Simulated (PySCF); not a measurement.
# What X3LYP and PBE0 cost for C3H13NSi2

C3H13NSi2 (SMILES CC[Si](C)(N)[SiH3]) has 19 atoms, and is taken here as neutral and with spin multiplicity 1. An NMR calculation at the PBE0/pcSseg-1 level (181 basis functions) needed 24 s in PySCF, on 1 thread of an AMD EPYC 7B13 (Zen 3). Every run below took under a minute.

Neighbour distances include: Si–Si 2.33 Å, Si–N 1.74 Å, Si–C 1.91 Å, C–C 1.52 Å. NMR calculations with field gradients, run with PySCF 2.14.0 (with in-house routines). Settings: pcSseg-1 (181 functions); density fitting. Each run used 1 thread of an AMD EPYC 7B13 (Zen 3).
- PBE0: 24 s; mean C shielding 176.9 ppm, mean H shielding 30.53 ppm, HOMO–LUMO gap 7.23 eV
- X3LYP (continuum solvent, chloroform): 26 s; mean C shielding 171.9 ppm, mean H shielding 30.59 ppm, HOMO–LUMO gap 6.99 eV

No ratio is drawn from the two times, since the runs differ in settings.

Times are wall-clock times, each measured once on a host shared with other jobs, which makes it rough. The results hold for the settings shown, and need not be converged.
